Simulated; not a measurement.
# Sn8NO16: results and run times by method

The system is a supercell of composition Sn8NO16. A run at the HSE06 level (25 atoms, 1×1×1 shifted k mesh) finished in 43 s, on 8 threads of an AMD EPYC 7R43 (Zen 3), building on an earlier run. Every run below took under a minute.

Cell: 25 atoms, edges of 6.827, 6.827 and 6.476 Å, angles of 90°, 12.07 Å³ per atom. Single points with forces, computed with an electronic-structure code. Settings: a 1×1×1 shifted k mesh; spin-polarised; total moment held. Each one ran with 8 threads of an AMD EPYC 7R43 (Zen 3).

| Method | Basis | Gap (eV) | Largest force (eV/Å) | Net moment (μB) | Wall time | Notes |
| --- | --- | --- | --- | --- | --- | --- |
| PBE | PAW (an earlier set), 550 eV | 0.64 | 0.026 | 1.00 | 4.3 s |  |
| r²SCAN | PAW (an earlier set), 500 eV | 1.14 | 0.222 | 1.00 | 6.2 s |  |
| HSE06 | PAW (an earlier set), 420 eV | 2.50 | 0.841 | 1.00 | 43 s | started from an earlier run; also populations, field gradients and analysis of states |

No ratio to PBE is drawn for r²SCAN or HSE06, since the runs differ in settings.

The HSE06 run was launched with `dft run input.yaml --threads 8 --pin off --max-ram 18841MiB --backend cpu --events-out ev --progress --plain --runs-dir out`.

Each time is the wall time of a single run on a host shared with other jobs, which makes it rough. The times of the program are those of a development build of December 2026. With spin, its times can include a search for a lower state. Gaps lie between the cell's highest filled and lowest empty level on the k mesh. The 1×1×1 mesh is coarse, and a denser one would cost more. The results hold for the settings shown, and need not be converged.
